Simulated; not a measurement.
# Timings for SnH2O3: PBE, PBE0 and more

SnH2O3 has 6 atoms, and is taken here with a charge of −1 and with spin multiplicity 2. A run at the PBE0-D4/def2-TZVPD level (194 basis functions) needed 4.1 s, on 4 threads of an Arm Neoverse V1, building on an earlier run. Every run below took under ten seconds.

Neighbour distances: Sn–O 2.02 to 2.45 Å, O–O 1.49 Å, O–H 0.98 Å. Single points, computed with an electronic-structure code. Settings: def2-TZVPD (194 functions); unrestricted; no search from other starts; core potential; started from an earlier run. Each one ran with 4 threads of an Arm Neoverse V1.
- PBE-D4: 2.6 s; energy −441.03981 hartree
- r²SCAN-D4: 6.5 s; energy −441.23122 hartree
- PBE0-D4: 4.1 s; energy −441.02169 hartree

No ratio to PBE-D4 is drawn for r²SCAN-D4 or PBE0-D4, because of a start from an earlier run. The highest filled level lies above zero in at least one run, where the extra charge is then held only by the finite basis.

The PBE0-D4 run was launched with `dft run in.yaml --threads 4 --pin off --events-out ev --progress --plain --max-ram 3916MiB`.

Each time is the wall time of a single run on a shared host, where other jobs can slow it. The program was a development build of December 2026, and later builds may differ in speed. Results belong to these settings; their convergence is not shown here.
